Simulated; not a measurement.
# How long does CCSD(T) take for C2H7B2F?

C2H7B2F (SMILES CBB(C)F) has 12 atoms, and is taken here as neutral and with spin multiplicity 1. A run at the CCSD(T)/def2-TZVPP level (253 basis functions) needed 1.8 min, on 4 threads of an Arm Neoverse V2.

Neighbour distances include: B–F 1.34 Å, B–C 1.56 to 1.57 Å, B–B 1.69 Å, C–H 1.09 to 1.10 Å. Single points, computed with an electronic-structure code. Each run used 4 threads of an Arm Neoverse V2.

| Method | Basis | Energy (hartree) | Correlation energy (hartree) | HOMO–LUMO gap (eV) | Dipole (D) | Wall time | Notes |
| --- | --- | --- | --- | --- | --- | --- | --- |
| PBE-D4 | def2-TZVPP (253 functions) | −229.80111 | – | 3.87 | 1.52 | 1.9 s | also forces |
| r²SCAN-D4 | def2-TZVPP (253 functions) | −229.96947 | – | 4.52 | 1.54 | 3.5 s | also forces |
| PBE0-D4 | def2-TZVPP (253 functions) | −229.83252 | – | 6.29 | – | 1.9 s |  |
| ωB97M-V | def2-TZVPP (253 functions) | −229.99310 | – | 10.51 | 1.51 | 7.5 s | also forces |
| ωB97X-V | def2-TZVPP (253 functions) | −230.03096 | – | 10.95 | – | 6.0 s |  |
| B2PLYP | def2-TZVPP (253 functions) | −229.91285 | – | – | – | 3.8 s | 5 frozen orbitals |
| MP2 | def2-QZVPP (495 functions) | −229.62055 | −0.85291 | – | – | 19 s | 5 frozen orbitals |
| CCSD(T) | def2-TZVPP (253 functions) | −229.62834 | −0.87119 | – | – | 1.8 min | 5 frozen orbitals |

At the same numerical settings on the same kind of machine, r²SCAN-D4/def2-TZVPP took about 1.9 times as long as PBE-D4/def2-TZVPP, and ωB97M-V/def2-TZVPP about 4.0 times. No ratio to PBE-D4/def2-TZVPP is drawn for the other higher levels, since the runs differ in settings.

The CCSD(T)/def2-TZVPP run was launched with `dft run in.yaml --threads 4 --pin off --events-out ev --progress --plain --max-ram 10444MiB`.

Each time is the wall time of a single run on a host shared with other jobs, which makes it rough. The times of the program are those of a development build of December 2026. Unless noted, its times include a search for a lower state from other starts. The results hold for the settings shown, and need not be converged.
